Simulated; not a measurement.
# What PBE and CCSD(T) cost for CH2GaN

CH2GaN has 5 atoms, and is taken here with a charge of −1 and with spin multiplicity 2. A run at the CCSD(T)/def2-TZVPD level (146 basis functions) finished in 60 s, on 4 threads of an Arm Neoverse V1, building on an earlier run. Every run below took under five minutes.

Neighbour distances: Ga–C 1.96 Å, C–N 1.17 Å, Ga–H 1.56 Å. Single points, run with an electronic-structure code. Settings: def2-TZVPD (146 functions); unrestricted. Each run used 4 threads of an Arm Neoverse V1.

| Method | Energy (hartree) | Correlation energy (hartree) | Wall time | Notes |
| --- | --- | --- | --- | --- |
| PBE-D4 | −2018.55042 | – | 2.1 s | no search from other starts; started from an earlier run |
| r²SCAN-D4 | −2018.89358 | – | 4.2 s | no search from other starts; started from an earlier run |
| PBE0-D4 | −2018.58811 | – | 2.3 s |  |
| CCSD(T) | −2017.37594 | −0.61348 | 60 s | 11 frozen orbitals; no search from other starts; started from an earlier run |

No ratio to PBE-D4 is drawn for r²SCAN-D4, PBE0-D4 or CCSD(T), because of different settings or a start from an earlier run. The highest filled level lies above zero in at least one run, where the extra charge is then held only by the finite basis.

The CCSD(T) run was launched with `dft run in.yaml --threads 4 --pin off --events-out ev --progress --plain --max-ram 3916MiB`.

Times are wall-clock times, each measured once on a host shared with other jobs, which makes it rough. The times of the program are those of a development build of December 2026. Unless noted, its times include a search for a lower state from other starts. The results hold for the settings shown, and need not be converged.
